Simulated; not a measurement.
# How long does CCSD(T) take for KSi2H6?

KSi2H6 (SMILES [K+].[SiH3][SiH3]) has 9 atoms, and is taken here with a charge of +1 and with spin multiplicity 1. A run at the CCSD(T)/def2-TZVPPD level (234 basis functions) needed 52 s, on 4 threads of an Arm Neoverse V1.

Neighbour distances: Si–Si 2.34 Å, Si–H 1.48 to 1.50 Å. No bond of normal length joins K and Si2H6, which come within 7.03 Å. Single points, computed with an electronic-structure code. Settings: def2-TZVPPD (234 functions). Hardware for each run: 4 threads of an Arm Neoverse V1.

| Method | Energy (hartree) | Correlation energy (hartree) | HOMO–LUMO gap (eV) | Wall time | Notes |
| --- | --- | --- | --- | --- | --- |
| PBE-D4 | −1181.80687 | – | – | 1.9 s |  |
| r²SCAN-D4 | −1182.24804 | – | – | 3.7 s |  |
| B3LYP-D4 | −1182.41211 | – | – | 2.6 s |  |
| PBE0-D4 | −1181.92187 | – | 4.67 | 2.5 s |  |
| ωB97M-V | −1182.24687 | – | – | 9.5 s |  |
| CCSD(T) | −1180.86176 | −0.49029 | – | 52 s | 15 frozen orbitals |

On like hardware and at like settings, r²SCAN-D4 took about 2.0 times as long as PBE-D4, ωB97M-V about 5.1 times and CCSD(T) about 28 times.

The CCSD(T) run was launched with `dft run in.yaml --threads 4 --pin off --events-out ev --progress --plain --max-ram 9574MiB`.

Times are wall-clock times, each measured once on a host shared with other jobs, which makes it rough. The program was a development build of December 2026, and later builds may differ in speed. Unless noted, its times include a search for a lower state from other starts. Results belong to these settings; their convergence is not shown here.
